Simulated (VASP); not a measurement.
# SrCrF5: results and run times by method

The system is a supercell of composition SrCrF5. A run at the r²SCAN level (7 atoms, 4×4×4 shifted k mesh) needed 7.0 min in VASP, with 1 MPI rank on an Intel Xeon Platinum 8488C (Sapphire Rapids).

Cell: 7 atoms, edges of 4.891, 4.775 and 4.656 Å, angles of 98.3°, 97.7° and 98.4°, 15.01 Å³ per atom. Single points with forces, stress and populations, computed with VASP 6.6.1. Settings: plane waves to 520 eV with PAW (Cr_pv, F, Sr_sv); a 4×4×4 shifted k mesh.

| Method | Gap (eV) | Pressure (GPa) | Largest force (eV/Å) | Wall time | Hardware | Notes |
| --- | --- | --- | --- | --- | --- | --- |
| PBE+SOC | – | 9.0 | 3.297 | 13 min | 4 MPI ranks, Intel Xeon Platinum 8375C (Ice Lake) | noncollinear spin |
| r²SCAN | none | 4.5 | 2.329 | 7.0 min | 1 MPI rank, Intel Xeon Platinum 8488C (Sapphire Rapids) | no spin polarisation |

No ratio is drawn from the two times, since the runs differ in hardware and settings. The forces show that the atoms are well away from equilibrium. The time of r²SCAN includes a first step with PBE, which took 2.2 min.

Each step of the r²SCAN run was launched with `mpirun -np 1 vasp_std > vasp.out`.

Each time is the wall time of a single run on a host shared with other jobs, which makes it rough. Results belong to these settings; their convergence is not shown here.
